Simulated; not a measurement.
# Timings for C2H9AlSi2: PBE, CCSD(T) and more

C2H9AlSi2 (SMILES CC[SiH]1[AlH][SiH2]1) has 14 atoms, and is taken here as neutral and with spin multiplicity 1. A run at the CCSD(T)/def2-TZVPP level (314 basis functions) finished in 15 min, on 4 threads of an Arm Neoverse V2.

Neighbour distances include: Si–Si 2.33 Å, Al–Si 2.40 to 2.42 Å, Si–C 1.89 Å, C–C 1.52 Å. Single points, run with an electronic-structure code. Each one ran with 4 threads of an Arm Neoverse V2.

| Method | Basis | Energy (hartree) | Correlation energy (hartree) | HOMO–LUMO gap (eV) | Dipole (D) | Wall time | Notes |
| --- | --- | --- | --- | --- | --- | --- | --- |
| PBE-D4 | def2-TZVPP (314 functions) | −902.50693 | – | 2.30 | 1.25 | 3.3 s | also forces |
| r²SCAN-D4 | def2-TZVPP (314 functions) | −902.91955 | – | 2.67 | 1.24 | 6.5 s | also forces |
| B3LYP-D4 | def2-TZVPP (314 functions) | −903.13605 | – | 3.63 | 1.18 | 7.0 s | also forces |
| PBE0-D4 | def2-TZVPP (314 functions) | −902.60207 | – | 3.94 | – | 4.2 s |  |
| ωB97X-V | def2-TZVPP (314 functions) | −902.89125 | – | 7.95 | – | 11 s |  |
| B2PLYP | def2-TZVPP (314 functions) | −902.60015 | – | – | – | 7.5 s | 17 frozen orbitals |
| MP2 | def2-QZVPP (594 functions) | −901.50173 | −0.72033 | – | – | 34 s | 17 frozen orbitals |
| CCSD(T) | def2-TZVPP (314 functions) | −901.53178 | −0.77783 | – | – | 15 min | 17 frozen orbitals |

On like hardware and at like settings, r²SCAN-D4/def2-TZVPP took about 2.0 times as long as PBE-D4/def2-TZVPP, and B3LYP-D4/def2-TZVPP about 2.1 times. No ratio to PBE-D4/def2-TZVPP is drawn for the other higher levels, since the runs differ in settings.

The CCSD(T)/def2-TZVPP run was launched with `dft run in.yaml --threads 4 --pin off --events-out ev --progress --plain --max-ram 10444MiB`.

Each time is the wall time of a single run on a shared host, where other jobs can slow it. The times of the program are those of a development build of December 2026. Unless noted, its times include a search for a lower state from other starts. Results belong to these settings; their convergence is not shown here.
